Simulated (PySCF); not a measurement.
# The cost of calculations on C6H17NSi

C6H17NSi (SMILES CN([SiH3])CC(C)(C)C) has 25 atoms, and is taken here as neutral and with spin multiplicity 1. An NMR calculation at the PBE0/pcSseg-1 level (228 basis functions) finished in 48 s in PySCF, on 1 thread of an Arm Neoverse V1.

Neighbour distances include: Si–N 1.74 Å, C–N 1.44 to 1.45 Å, C–C 1.53 to 1.55 Å, Si–H 1.49 to 1.50 Å. NMR calculations, computed with PySCF 2.14.0 (with in-house routines). Settings: pcSseg-1 (228 functions); density fitting. Each run used 1 thread of an Arm Neoverse V1.

| Method | Mean C shielding (ppm) | Mean H shielding (ppm) | HOMO–LUMO gap (eV) | Wall time | Notes |
| --- | --- | --- | --- | --- | --- |
| KT3 | 142.5 | 29.21 | 5.04 | 67 s |  |
| PBE0 | 144.4 | 29.18 | 7.03 | 48 s | also field gradients |

No cost ratio is given, since the runs differ in settings.

Each time is the wall time of a single run on a shared host, where other jobs can slow it. Results belong to these settings; their convergence is not shown here.
